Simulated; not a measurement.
# The cost of calculations on CH8N3Nb

CH8N3Nb has 13 atoms, and is taken here with a charge of +1 and with spin multiplicity 2. A run at the PBE0-D4/def2-TZVP level (212 basis functions) needed 6.0 s, on 4 threads of an Arm Neoverse V2, building on an earlier run. Every run below took under ten seconds.

Neighbour distances: Nb–N 1.93 Å, Nb–C 2.08 Å, N–H 1.02 to 1.03 Å, C–H 1.10 to 1.11 Å. Single points, computed with an electronic-structure code. Settings: def2-TZVP (212 functions); unrestricted; no search from other starts; core potential; started from an earlier run. Each run used 4 threads of an Arm Neoverse V2.

| Method | Energy (hartree) | Wall time |
| --- | --- | --- |
| PBE-D4 | −263.83863 | 3.4 s |
| PBE0-D4 | −263.80244 | 6.0 s |

No cost ratio is given, because of a start from an earlier run.

The PBE0-D4 run was launched with `dft run in.yaml --threads 4 --pin off --events-out ev --progress --plain --max-ram 4787MiB`.

Each time is the wall time of a single run on a host shared with other jobs, which makes it rough. The program was a development build of December 2026, and later builds may differ in speed. Results belong to these settings; their convergence is not shown here.
